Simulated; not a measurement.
# HfN2H4Br2: results and run times by method

HfN2H4Br2 (SMILES [NH2][Hf]([NH2])([Br])[Br]) has 9 atoms, and is taken here as neutral and with spin multiplicity 1. A run at the CCSD(T)/def2-SVP level (144 basis functions) finished in 23 s, on 8 threads of an Arm Neoverse V1.

Neighbour distances: Hf–Br 2.52 Å, Hf–N 2.00 to 2.01 Å, N–H 1.01 Å. Single points, run with an electronic-structure code. Settings: core potential. Hardware for each run: 8 threads of an Arm Neoverse V1.

| Method | Basis | Energy (hartree) | Correlation energy (hartree) | HOMO–LUMO gap (eV) | Dipole (D) | Wall time | Notes |
| --- | --- | --- | --- | --- | --- | --- | --- |
| LDA | def2-TZVPP (270 functions) | −5300.40882 | – | 4.37 | – | 1.8 s |  |
| revPBE-D4 | def2-TZVPP (270 functions) | −5308.13752 | – | 4.47 | – | 2.1 s |  |
| B97M-V | def2-TZVPP (270 functions) | −5307.61645 | – | 5.01 | – | 8.5 s |  |
| r²SCAN-D4 | def2-TZVPP (270 functions) | −5308.48983 | – | 4.95 | 3.38 | 4.7 s | also forces |
| HSE06-D4 | def2-TZVPP (270 functions) | −5307.82312 | – | 5.85 | – | 3.9 s |  |
| PBE0-D4 | def2-TZVPP (270 functions) | −5307.82134 | – | 6.63 | – | 3.6 s |  |
| r²SCAN0-D4 | def2-TZVPP (270 functions) | −5308.42805 | – | 6.98 | – | 6.5 s |  |
| PBE-QIDH | def2-TZVPP (270 functions) | −5307.10571 | – | – | – | 6.0 s | 20 frozen orbitals |
| MP2 | def2-TZVPP (270 functions) | −5305.16213 | −1.30180 | – | – | 3.6 s | 20 frozen orbitals |
| RPA@PBE | def2-TZVPP (270 functions) | −5305.74281 | −1.96075 | – | – | 6.0 s | 20 frozen orbitals |
| CCSD(T) | def2-SVP (144 functions) | −5304.14766 | −1.07491 | – | – | 23 s | 20 frozen orbitals |

With matching settings and hardware, PBE-QIDH/def2-TZVPP took about 3.3 times as long as LDA/def2-TZVPP, MP2/def2-TZVPP about 2.0 times and RPA@PBE/def2-TZVPP about 3.3 times. No ratio to LDA/def2-TZVPP is drawn for r²SCAN-D4/def2-TZVPP or CCSD(T)/def2-SVP, since the runs differ in settings.

The CCSD(T)/def2-SVP run was launched with `dft run in.yaml --threads 8 --pin off --events-out ev --progress --plain --max-ram 18278MiB`.

Each time is the wall time of a single run on a shared host, where other jobs can slow it. The times of the program are those of a development build of December 2026. Unless noted, its times include a search for a lower state from other starts. Results belong to these settings; their convergence is not shown here.
